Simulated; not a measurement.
AlSi2H2OCl at 2 levels of theory: results, times and hardware

AlSi2H2OCl has 7 atoms, and is taken here as neutral and with spin multiplicity 1. A run at the r²SCAN-D4/def2-SVP level (96 basis functions) took 7.8 s, on 1 thread of an AMD EPYC (Zen 3). Every run below took under ten seconds.

Neighbour distances: Al–Cl 2.10 Å, Al–Si 2.43 to 2.55 Å, Si–O 1.50 Å, Al–H 1.57 to 1.67 Å. Single points, run with an electronic-structure code. Hardware for each run: 1 thread of an AMD EPYC (Zen 3).

Method     Basis                    Energy (hartree)  HOMO–LUMO gap (eV)  Wall time  Notes
r²SCAN-D4  def2-SVP (96 functions)  −1357.35552       0.73                7.8 s      no search from other starts
HF         STO-3G (43 functions)    −1339.67498       –                   1.2 s

No ratio is drawn from the two times, since the runs differ in settings.

The r²SCAN-D4/def2-SVP run was launched with:
    dft run input.yaml --threads 1 --pin off --max-ram 2610MiB --events-out events.jsonl --progress --plain --runs-dir runs

Each time is the wall time of a single run on a host shared with other jobs, which makes it rough. The program was a development build of December 2026, and later builds may differ in speed. Unless noted, its times include a search for a lower state from other starts. The results hold for the settings shown, and need not be converged.
